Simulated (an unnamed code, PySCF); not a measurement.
# C5H2BrClO2 at 4 levels of theory: results, times and hardware

C5H2BrClO2 (SMILES O=C(Br)c1occc1Cl) has 11 atoms, and is taken here as neutral and with spin multiplicity 1. A run at the CCSD(T)/def2-SVP level (158 basis functions) finished in 77 s in the unnamed code, on 4 threads of an Arm Neoverse V1.

Neighbour distances include: C–Br 1.99 Å, C–Cl 1.71 Å, C–O 1.20 to 1.37 Å, C–C 1.38 to 1.45 Å. Single points, run with the unnamed code. Each run used 4 threads of an Arm Neoverse V1.

| Method | Basis | Energy (hartree) | Correlation energy (hartree) | Wall time | Notes |
| --- | --- | --- | --- | --- | --- |
| MP2 | def2-TZVPP (335 functions) | −3373.94622 | −1.70677 | 16 s | 21 frozen orbitals |
| CCSD(T) | def2-SVP (158 functions) | −3372.82574 | −1.45602 | 77 s | 21 frozen orbitals |

No cost ratio is given, since the runs differ in settings.

Another geometry was used too. Neighbour distances include: C–Br 1.97 Å, C–Cl 1.69 Å, C–O 1.19 to 1.35 Å, C–C 1.37 to 1.43 Å. TDDFT calculation with polarisability and fields on a grid, computed with PySCF 2.14.0 (with in-house routines). Settings: def2-SVPD (230 functions); density fitting; PBE0 (6 singlets and 2 triplets). Result: lowest singlet excitation 4.12 eV, HOMO–LUMO gap 5.30 eV.

Another geometry was used too. Neighbour distances include: C–Br 1.96 Å, C–Cl 1.69 Å, C–O 1.19 to 1.36 Å, C–C 1.36 to 1.44 Å. Single point, run with the unnamed code. Settings: def2-SVP (158 functions); no search from other starts. r²SCAN-D4 took 2.8 s on 4 threads of an Arm Neoverse V1. Result: energy −3375.59172 hartree.

The CCSD(T)/def2-SVP run was launched with `dft run input.yaml --threads 4 --pin off --max-ram 7830MiB --events-out events.jsonl --progress --plain --runs-dir runs`.

Each time is the wall time of a single run on a shared host, where other jobs can slow it. The times of the unnamed code are those of a development build of December 2026. Unless noted, its times include a search for a lower state from other starts. The results hold for the settings shown, and need not be converged.
